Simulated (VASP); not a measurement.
# Zr3Pb: results and run times by method

The system is a crystal of composition Zr3Pb. A run at the r²SCAN level (4 atoms, 12×12×12 k mesh) took 53 min in VASP, with 1 MPI rank on an AMD EPYC (Zen 5).

Cell: 4 atoms, space group I4/mmm, edges of 5.731 Å, angles of 135°, 135° and 65.5°, 23.16 Å³ per atom. Single points with forces and stress, computed with VASP 6.6.1. Settings: no spin polarisation.

| Method | Basis | k mesh | Gap (eV) | Pressure (GPa) | Wall time | Hardware | Notes |
| --- | --- | --- | --- | --- | --- | --- | --- |
| PBE+U | PAW (Pb_d, Zr_sv), 500 eV | 15×15×15 | none | 16.2 | 5.6 min | 4 MPI ranks, Intel Xeon Platinum 8259CL (Cascade Lake) | U = 8 eV on Zr; also fields on a grid |
| PBEsol | PAW (Pb_d, Zr_sv), 500 eV | 8×8×8 | none | −3.4 | 7.8 min | 1 MPI rank, Intel Xeon Platinum 8481C (Sapphire Rapids) |  |
| r²SCAN | PAW (Pb_d, Zr_sv), 550 eV | 12×12×12 | none | 0.0 | 53 min | 1 MPI rank, AMD EPYC (Zen 5) |  |

No ratio to PBE+U is drawn for r²SCAN, since the runs differ in hardware and settings. The time of r²SCAN includes a first step with PBE, which took 9.6 min.

Each step of the r²SCAN run was launched with `mpirun -np 1 vasp_std > vasp.out`.

Each time is the wall time of a single run on a shared host, where other jobs can slow it. The results hold for the settings shown, and need not be converged.
